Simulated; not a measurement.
What HF and r²SCAN cost for B2H2Cl2F2

B2H2Cl2F2 (SMILES BCl.FB(F)Cl) has 8 atoms, and is taken here as neutral and with spin multiplicity 1. A run at the r²SCAN-D4/def2-SVP level (102 basis functions) finished in 1.8 s, on 2 threads of an Arm Neoverse V2. Every run below took under ten seconds.

Neighbour distances: B–Cl 1.68 to 1.73 Å, B–F 1.33 Å, B–H 1.17 Å. No bond of normal length joins BClF2 and BH2Cl, which come within 2.40 Å. Single points, run with an electronic-structure code. Hardware for each run: 2 threads of an Arm Neoverse V2.

Method     Basis                     Energy (hartree)  HOMO–LUMO gap (eV)  Wall time  Notes
r²SCAN-D4  def2-SVP (102 functions)  −1170.49895       5.41                1.8 s      no search from other starts
HF         STO-3G (40 functions)     −1155.30367       –                   0.16 s

No cost ratio is given, since the runs differ in settings.

The r²SCAN-D4/def2-SVP run was launched with:
    dft run input.yaml --threads 2 --pin off --max-ram 5220MiB --events-out events.jsonl --progress --plain --runs-dir runs

Times are wall-clock times, each measured once on a host shared with other jobs, which makes it rough. The times of the program are those of a development build of December 2026. Unless noted, its times include a search for a lower state from other starts. Results belong to these settings; their convergence is not shown here.
